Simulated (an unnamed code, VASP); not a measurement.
CsCl at 11 levels of theory: results, times and hardware

The system is a crystal of composition CsCl. A run at the G₀W₀@PBE level (2 atoms, 4×4×4 k mesh) finished in 12 s in the unnamed code, on one NVIDIA H100 GPU and 2 threads of an AMD EPYC 7R13 (Zen 3).

Cell: 2 atoms, space group Fm-3m, edges of 4.953 Å, angles of 60°, 42.96 Å³ per atom. Single points, computed with the unnamed code. Settings: no spin polarisation.

Method      Basis                               k mesh  Gap (eV)  Pressure (GPa)  Correlation energy (eV/atom)  Wall time  Hardware                                                Notes
PBE         PAW, 420 eV                         6×6×6   4.93      0.4             –                             1.3 s      2 threads, Arm Neoverse V2                              also forces, stress and bands on a path
r²SCAN      PAW, 500 eV                         4×4×4   5.49      0.0             –                             1.2 s      4 threads, Intel Xeon Platinum 8488C (Sapphire Rapids)  also forces, stress and fields on a grid
HF          PAW, 420 eV                         4×4×4   12.75     2.0             –                             32 s       2 threads, Arm Neoverse V2                              also forces, stress and bands on a path
HSE06       PAW, 420 eV                         4×4×4   6.17      0.2             –                             30 s       2 threads, Arm Neoverse V2                              also forces, stress and bands on a path
PBE0        PAW, 420 eV                         4×4×4   6.91      0.2             –                             29 s       2 threads, Arm Neoverse V2                              also forces, stress and bands on a path
RPA@PBE     norm-conserving potentials, 789 eV  4×4×4   –         –               −11.831                       2.6 min    1 × NVIDIA H100 + 2 threads, AMD EPYC 7R13 (Zen 3)      response to 216 eV, extrapolated
G₀W₀@HSE06  PAW, 420 eV                         4×4×4   8.09      –               –                             86 s       1 × NVIDIA H100 + 2 threads, AMD EPYC 7R13 (Zen 3)      636 empty bands; screening to 220 eV; contour deformation
G₀W₀@PBE    PAW, 420 eV                         4×4×4   7.54      –               –                             12 s       1 × NVIDIA H100 + 2 threads, AMD EPYC 7R13 (Zen 3)      914 empty bands; screening to 260 eV; contour deformation
G₀W₀@PBE0   PAW, 420 eV                         4×4×4   8.32      –               –                             40 s       1 × NVIDIA H100 + 2 threads, AMD EPYC 7R13 (Zen 3)      636 empty bands; screening to 220 eV; contour deformation

With matching settings and hardware, PBE0 took about as long as HF. No ratio to HF is drawn for some of the others, since the runs differ in hardware and settings. The 8.09 eV of G₀W₀@HSE06 is a quasiparticle gap; its starting point has 6.17 eV.

The cell is the same as above. Single points, run with VASP 6.6.1. Settings: no spin polarisation. Each run used 1 MPI rank on an Intel Xeon Platinum 8259CL (Cascade Lake).

Method       Basis                          k mesh  Gap (eV)  Pressure (GPa)  Notes
PBE          PAW (Cl, Cs_sv), 500 eV        6×6×6   4.92      0.4
r²SCAN       PAW (Cl, Cs_sv), 550 eV        6×6×6   5.47      0.0
HSE06        PAW (Cl, Cs_sv), 400 eV        4×4×4   6.16      0.2
G₀W₀@r²SCAN  PAW (Cl_GW, Cs_sv_GW), 500 eV  6×6×6   7.53      –               147 bands; screening to 80 eV; PRECFOCK = Fast

The 7.53 eV of G₀W₀@r²SCAN is a quasiparticle gap; its starting point has 5.49 eV.

The starting cell is the same as above. Relaxation of cell and atoms, computed with VASP 6.6.1. Settings: plane waves to 500 eV with PAW (Cl, Cs_sv); a 4×4×4 k mesh; no spin polarisation; HSE06 with 1 MPI rank on an Intel Xeon Platinum 8559C (Emerald Rapids). Result: relaxed volume 43.57 Å³/atom, gap 6.12 eV.

Starting cell: 2 atoms, space group Fm-3m, edges of 5.003 Å, angles of 60°, 44.27 Å³ per atom. Relaxations of cell and atoms, computed with the unnamed code. Settings: a 6×6×6 k mesh; no spin polarisation. Each one ran with 2 threads of an AMD EPYC 7R13 (Zen 3).

Method  Basis        Relaxed volume (Å³/atom)  Gap (eV)  Wall time
LDA     PAW, 420 eV  38.23                     4.73      2.9 s
r²SCAN  PAW, 500 eV  42.95                     5.49      5.8 s

No ratio is drawn from the two times, since the runs differ in settings.

The r²SCAN (unnamed code, relaxation) run was launched with:
    dft run input.yaml --threads 2 --pin off --max-ram 29491MiB --backend cpu --events-out ev --progress --plain --runs-dir out

Each time is the wall time of a single run on a host shared with other jobs, which makes it rough. Other jobs may have used the GPU too. The unnamed code was a development build of December 2026, and later builds may differ in speed. Gaps are read on the k mesh, which can miss the band edges. Results belong to these settings; their convergence is not shown here.
